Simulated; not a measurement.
# What PBE and r²SCAN cost for Li2AgSb

The system is a crystal of composition Li2AgSb. A relaxation of cell and atoms at the r²SCAN level (4 atoms, 10×10×10 k mesh) took 70 s, on 1 thread of an Arm Neoverse V2.

Starting cell: 4 atoms, space group F-43m, edges of 4.672 Å, angles of 60°, 18.02 Å³ per atom. Relaxations of cell and atoms, run with an electronic-structure code. Settings: a 10×10×10 k mesh; no spin polarisation.

| Method | Basis | Relaxed volume (Å³/atom) | Gap (eV) | Wall time | Hardware |
| --- | --- | --- | --- | --- | --- |
| PBE | PAW, 420 eV | 18.42 | 0.10 | 26 s | 1 thread, Intel Xeon 6975P-C (Granite Rapids) |
| r²SCAN | PAW, 500 eV | 18.09 | 0.66 | 70 s | 1 thread, Arm Neoverse V2 |

No ratio is drawn from the two times, since the runs differ in hardware and settings.

The r²SCAN run was launched with `dft run input.yaml --threads 1 --pin off --max-ram 2560MiB --backend cpu --events-out ev --progress --plain --runs-dir out`.

Each time is the wall time of a single run on a shared host, where other jobs can slow it. The program was a development build of December 2026, and later builds may differ in speed. Gaps are read on the k mesh, which can miss the band edges. The results hold for the settings shown, and need not be converged.
